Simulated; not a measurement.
# How long does r²SCAN take for KBNH3?

KBNH3 has 6 atoms, and is taken here as neutral and with spin multiplicity 1. A run at the r²SCAN-D4/def2-SVP level (67 basis functions) took 2.3 s, on 1 thread of an Arm Neoverse V1.

Neighbour distances include: K–N 3.24 Å, K–B 3.43 Å, B–N 1.24 Å, K–H 1.81 Å. Single points, run with an electronic-structure code. Hardware for each run: 1 thread of an Arm Neoverse V1.

| Method | Basis | Energy (hartree) | Wall time | Notes |
| --- | --- | --- | --- | --- |
| r²SCAN-D4 | def2-SVP (67 functions) | −681.02587 | 2.3 s | no search from other starts |
| HF | STO-3G (26 functions) | −672.82058 | 0.14 s |  |

No cost ratio is given, since the runs differ in settings.

The r²SCAN-D4/def2-SVP run was launched with `dft run input.yaml --threads 1 --pin off --max-ram 2610MiB --events-out events.jsonl --progress --plain --runs-dir runs`.

Each time is the wall time of a single run on a shared host, where other jobs can slow it. The program was a development build of December 2026, and later builds may differ in speed. Unless noted, its times include a search for a lower state from other starts. The results hold for the settings shown, and need not be converged.
